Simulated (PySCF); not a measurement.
# C3HfN3 at 2 levels of theory: results, times and hardware

C3HfN3 has 7 atoms, and is taken here with a charge of +1 and with spin multiplicity 1. A run at the M06-L level (116 basis functions) needed 8.2 s in PySCF, on 2 threads of an Arm Neoverse V1, building on an earlier run. Every run below took under ten seconds.

Neighbour distances: Hf–C 2.11 Å, C–N 1.17 Å. Single points with forces, run with PySCF 2.14.0. Settings: Hf def2-SVP with ECP60, C def2-SVP, N def2-SVP (116 functions); density fitting; started from an earlier run. Each one ran with 2 threads of an Arm Neoverse V1.
- M06-L: 8.2 s; energy −325.97865 hartree, HOMO–LUMO gap 3.65 eV
- HF: 2.9 s; energy −323.85050 hartree, HOMO–LUMO gap 10.87 eV

No ratio is drawn from the two times, because of a start from an earlier run.

The M06-L run was launched with `OMP_NUM_THREADS=2 python run.py`.

Each time is the wall time of a single run on a shared host, where other jobs can slow it. The results hold for the settings shown, and need not be converged.
